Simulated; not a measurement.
# In2Sb3 at 3 levels of theory: results, times and hardware

In2Sb3 has 5 atoms, and is taken here with a charge of −1 and with spin multiplicity 3, which need not be its ground state. A run at the PBE0-D4/def2-TZVPD level (280 basis functions) needed 24 s, on 4 threads of an Arm Neoverse V2.

Neighbour distances: Sb–Sb 2.79 Å, In–Sb 3.02 to 3.39 Å, In–In 3.51 Å. Single points, run with an electronic-structure code. Settings: def2-TZVPD (280 functions); unrestricted; no search from other starts; core potential. Each run used 4 threads of an Arm Neoverse V2.
- PBE-D4 (started from an earlier run): 11 s; energy −1101.28920 hartree
- r²SCAN-D4 (started from an earlier run): 24 s; energy −1101.69865 hartree
- PBE0-D4: 24 s; energy −1101.30451 hartree

No ratio to PBE-D4 is drawn for r²SCAN-D4 or PBE0-D4, because of different settings or a start from an earlier run. The highest filled level lies above zero in at least one run, where the extra charge is then held only by the finite basis.

The PBE0-D4 run was launched with `dft run in.yaml --threads 4 --pin off --events-out ev --progress --plain --max-ram 4787MiB`.

Times are wall-clock times, each measured once on a host shared with other jobs, which makes it rough. The program was a development build of December 2026, and later builds may differ in speed. The results hold for the settings shown, and need not be converged.
